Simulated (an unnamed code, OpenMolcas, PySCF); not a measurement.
# What PBE and CCSD(T) cost for C2H6In

C2H6In has 9 atoms, and is taken here with a charge of +1 and with spin multiplicity 1. A run at the CCSD(T)/def2-TZVP level (148 basis functions) finished in 14 s in the unnamed code, on 1 thread of an AMD EPYC 9R14 (Zen 4).

Neighbour distances: In–C 2.10 Å, C–H 1.10 Å. Single points, run with the unnamed code. Settings: def2-TZVP (148 functions); core potential. Each one ran with 1 thread of an AMD EPYC 9R14 (Zen 4).

| Method | Energy (hartree) | Correlation energy (hartree) | Wall time | Notes |
| --- | --- | --- | --- | --- |
| BLYP | −269.64468 | – | 2.5 s |  |
| PBE | −269.61968 | – | 2.1 s |  |
| r²SCAN | −269.75119 | – | 3.9 s |  |
| HF | −268.23488 | – | 0.83 s |  |
| B3LYP | −269.80873 | – | 3.0 s |  |
| PBE0-D4 | −269.63644 | – | 2.2 s |  |
| ωB97M-V | −269.62273 | – | 8.7 s |  |
| B2PLYP | −269.43531 | – | 4.8 s | 6 frozen orbitals |
| MP2 | −268.84577 | −0.61088 | 2.2 s | 6 frozen orbitals |
| RPA@PBE | −269.16014 | −0.96313 | 5.4 s | 6 frozen orbitals |
| CCSD(T) | −268.89198 | −0.65709 | 14 s | 6 frozen orbitals |

With matching settings and hardware, B2PLYP took about 2.2 times as long as PBE, MP2 about as long and RPA@PBE about 2.5 times. No ratio to PBE is drawn for CCSD(T), since the runs differ in settings. MP2 gives 93 % of the correlation energy of CCSD(T).

Another geometry was used too. Neighbour distances: In–C 2.20 Å, C–H 1.09 Å. Single points, run with PySCF 2.14.0. Settings: def2-SVPD (120 functions); core potential.

| Method | Energy (hartree) | Correlation energy (hartree) | HOMO–LUMO gap (eV) | Notes |
| --- | --- | --- | --- | --- |
| PBE | −269.48719 | – | 2.32 |  |
| r²SCAN | −269.61530 | – | 2.63 |  |
| PBE0 | −269.50033 | – | 4.05 |  |
| B2PLYP | −269.23236 | – | – | 6 frozen orbitals |
| CCSD(T) | −268.54565 | −0.44244 | – | 6 frozen orbitals |

The geometry is the same as just above. Single points, computed with OpenMolcas 26.06. Settings: def2-SVPD (120 functions); core potential. Each run used 1 thread of an Intel Xeon 6975P-C (Granite Rapids).

| Method | Energy (hartree) | Correlation energy (hartree) | HOMO–LUMO gap (eV) | Notes |
| --- | --- | --- | --- | --- |
| PBE | −269.48718 | – | 2.32 |  |
| r²SCAN | −269.61521 | – | 2.63 |  |
| HF | −268.10321 | – | 9.11 |  |
| B3LYP | −269.67447 | – | 3.56 |  |
| B2PLYP | −269.23236 | – | – | 6 frozen orbitals |
| MP2 | −268.48872 | −0.38551 | – | 6 frozen orbitals |
| CCSD(T) | −268.54565 | −0.44244 | – | 6 frozen orbitals; Cholesky decomposition |

The CCSD(T)/def2-TZVP run was launched with `dft run job.yaml --threads 1 --pin off --max-ram 3480MiB --events-out events.jsonl --progress --plain --runs-dir runs`.

Times are wall-clock times, each measured once on a host shared with other jobs, which makes it rough. The times of the unnamed code are those of a development build of December 2026. Unless noted, its times include a search for a lower state from other starts. The results hold for the settings shown, and need not be converged.
